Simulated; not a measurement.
# The cost of calculations on Hf8HO16

The system is a supercell of composition Hf8HO16 with a charge of +1 per cell. A run at the HSE06 level (25 atoms, 1×1×1 shifted k mesh) finished in 43 s, on one NVIDIA H100 GPU and 2 threads of an AMD EPYC 7R13 (Zen 3), building on an earlier run. Every run below took under a minute.

Cell: 25 atoms, edges of 7.471, 6.784 and 7.336 Å, angles of 63.8°, 65.7° and 61.7°, 11.36 Å³ per atom. Single points with forces, run with an electronic-structure code. Settings: a 1×1×1 shifted k mesh; no spin polarisation. Each one ran with one NVIDIA H100 GPU and 2 threads of an AMD EPYC 7R13 (Zen 3).

| Method | Basis | Gap (eV) | Largest force (eV/Å) | Wall time | Notes |
| --- | --- | --- | --- | --- | --- |
| PBE | PAW (an earlier set), 550 eV | 4.70 | 0.016 | 9.9 s |  |
| r²SCAN | PAW (an earlier set), 500 eV | 5.18 | 0.440 | 26 s |  |
| HSE06 | PAW (an earlier set), 420 eV | 6.36 | 0.574 | 43 s | started from an earlier run; also populations and analysis of states |

No ratio to PBE is drawn for r²SCAN or HSE06, since the runs differ in settings.

Times are wall-clock times, each measured once on a host shared with other jobs, which makes it rough. Other jobs may have used the GPU too. The times of the program are those of a development build of December 2026. Gaps lie between the cell's highest filled and lowest empty level on the k mesh. The 1×1×1 mesh is coarse, and a denser one would cost more. The results hold for the settings shown, and need not be converged.
